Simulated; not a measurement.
# What HF and PBE0 cost for SiH5O2Cl

SiH5O2Cl has 9 atoms, and is taken here as neutral and with spin multiplicity 1. A geometry optimisation at the PBE0/def2-SVP level (89 basis functions) finished in 7.5 s, on 2 threads of an AMD EPYC 9R45 (Zen 5).

Neighbour distances at the start: Si–Cl 2.11 Å, Si–O 1.66 Å, Si–H 1.47 to 1.49 Å, O–H 0.96 to 0.97 Å. No bond of normal length joins SiH3OCl and H2O, which come within 2.13 Å. Geometry optimisation, computed with an electronic-structure code. Settings: def2-SVP (89 functions); unrestricted. PBE0 took 7.5 s on 2 threads of an AMD EPYC 9R45 (Zen 5). Result: energy −902.44181 hartree, dipole 3.00 D.

Neighbour distances at the start: Si–Cl 2.12 Å, Si–O 1.63 Å, Si–H 1.47 Å, O–H 0.95 to 0.97 Å. No bond of normal length joins SiH3OCl and H2O, which come within 2.08 Å. Geometry optimisation, computed with an electronic-structure code. Settings: def2-SVP (89 functions). HF took 24 s on 1 thread of an AMD EPYC 7R43 (Zen 3). Result: energy −900.81480 hartree, dipole 2.89 D.

The PBE0 run was launched with `dft run input.yaml --threads 2 --pin off --max-ram 3072MiB --backend cpu --events-out ev --progress --plain --runs-dir out`.

Each time is the wall time of a single run on a shared host, where other jobs can slow it. The times of the program are those of a development build of December 2026. Unless noted, its times include a search for a lower state from other starts. Results belong to these settings; their convergence is not shown here.
